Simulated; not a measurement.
# How long does MP2 take for Hf5?

Hf5 has 5 atoms, and is taken here as neutral and with spin multiplicity 5, which need not be its ground state. A run at the MP2/def2-TZVP level (200 basis functions) finished in 50 s, on 4 threads of an Arm Neoverse V2, building on an earlier run. Every run below took under five minutes.

Neighbour distances: Hf–Hf 2.81 to 2.85 Å. Single points, run with an electronic-structure code. Settings: def2-TZVP (200 functions); unrestricted; no search from other starts; core potential; started from an earlier run. Hardware for each run: 4 threads of an Arm Neoverse V2.

| Method | Energy (hartree) | Correlation energy (hartree) | Wall time | Notes |
| --- | --- | --- | --- | --- |
| PBE-D4 | −239.97176 | – | 49 s |  |
| r²SCAN-D4 | −239.91175 | – | 80 s |  |
| HSE06-D4 | −239.74153 | – | 40 s |  |
| PBE0-D4 | −239.74132 | – | 42 s |  |
| MP2 | −238.43592 | −1.45763 | 50 s | no frozen orbitals |

No ratio to PBE-D4 is drawn for the higher levels, because of a start from an earlier run. ⟨S²⟩ of the unrestricted determinant reaches 9.25, against 6.00 for a pure spin state.

The MP2 run was launched with `dft run in.yaml --threads 4 --pin off --events-out ev --progress --plain --max-ram 4787MiB`.

Each time is the wall time of a single run on a shared host, where other jobs can slow it. The times of the program are those of a development build of December 2026. The results hold for the settings shown, and need not be converged.
